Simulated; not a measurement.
How long does B2PLYP take for TiSi5?

TiSi5 has 6 atoms, and is taken here as neutral and with spin multiplicity 1. A run at the B2PLYP/def2-TZVP level (230 basis functions) took 18 s, on 4 threads of an Arm Neoverse V1, building on an earlier run. Every run below took under a minute.

Neighbour distances: Ti–Si 2.30 Å, Si–Si 2.26 to 2.49 Å. Single points, run with an electronic-structure code. Settings: def2-TZVP (230 functions); no search from other starts; started from an earlier run. Each one ran with 4 threads of an Arm Neoverse V1.

Method     Energy (hartree)  HOMO–LUMO gap (eV)  Dipole (D)  Wall time  Notes
PBE-D4     −2295.94443       0.62                8.16        4.7 s      also forces
r²SCAN-D4  −2296.69217       0.81                –           11 s
LC-ωPBE    −2296.07446       5.56                –           17 s
PBE0-D4    −2296.03863       2.12                –           8.5 s
B2PLYP     −2296.04829       –                   –           18 s       30 frozen orbitals

No ratio to PBE-D4 is drawn for the higher levels, since the runs differ in settings.

The B2PLYP run was launched with:
    dft run in.yaml --threads 4 --pin off --events-out ev --progress --plain --max-ram 4787MiB

Times are wall-clock times, each measured once on a host shared with other jobs, which makes it rough. The times of the program are those of a development build of December 2026. The results hold for the settings shown, and need not be converged.
